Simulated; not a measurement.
# The cost of calculations on BSiH3S

BSiH3S (SMILES [BH2-]1[SiH]=[S+]1) has 6 atoms, and is taken here as neutral and with spin multiplicity 1. A run at the r²SCAN-D4/def2-SVP level (65 basis functions) finished in 0.95 s, on 2 threads of an Arm Neoverse V1. Every run below took under ten seconds.

Neighbour distances include: Si–S 2.07 Å, B–S 2.09 Å, B–Si 1.92 Å, Si–H 1.46 Å. Single points, run with an electronic-structure code. Each run used 2 threads of an Arm Neoverse V1.

| Method | Basis | Energy (hartree) | Wall time | Notes |
| --- | --- | --- | --- | --- |
| r²SCAN-D4 | def2-SVP (65 functions) | −713.99468 | 0.95 s | no search from other starts |
| HF | STO-3G (26 functions) | −704.82523 | 0.10 s |  |

No cost ratio is given, since the runs differ in settings.

The r²SCAN-D4/def2-SVP run was launched with `dft run input.yaml --threads 2 --pin off --max-ram 4350MiB --events-out events.jsonl --progress --plain --runs-dir runs`.

Each time is the wall time of a single run on a host shared with other jobs, which makes it rough. The times of the program are those of a development build of December 2026. Unless noted, its times include a search for a lower state from other starts. Results belong to these settings; their convergence is not shown here.
